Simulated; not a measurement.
# Timings for C2HCl2In: PBE, PBE0 and more

C2HCl2In has 6 atoms, and is taken here as neutral and with spin multiplicity 3, which need not be its ground state. A run at the PBE0-D4/def2-TZVP level (192 basis functions) finished in 13 s, on 4 threads of an Arm Neoverse V2.

Neighbour distances: In–Cl 2.33 Å, In–C 2.07 Å, C–C 1.22 Å, C–H 1.08 Å. Single points, run with an electronic-structure code. Settings: def2-TZVP (192 functions); unrestricted; no search from other starts; core potential. Hardware for each run: 4 threads of an Arm Neoverse V2.

| Method | Energy (hartree) | Wall time | Notes |
| --- | --- | --- | --- |
| PBE-D4 | −1186.80006 | 18 s | started from an earlier run |
| r²SCAN-D4 | −1187.24066 | 15 s | started from an earlier run |
| PBE0-D4 | −1186.87524 | 13 s |  |

No ratio to PBE-D4 is drawn for r²SCAN-D4 or PBE0-D4, because of different settings or a start from an earlier run.

The PBE0-D4 run was launched with `dft run in.yaml --threads 4 --pin off --events-out ev --progress --plain --max-ram 3916MiB`.

Times are wall-clock times, each measured once on a shared host, where other jobs can slow it. The program was a development build of December 2026, and later builds may differ in speed. The results hold for the settings shown, and need not be converged.
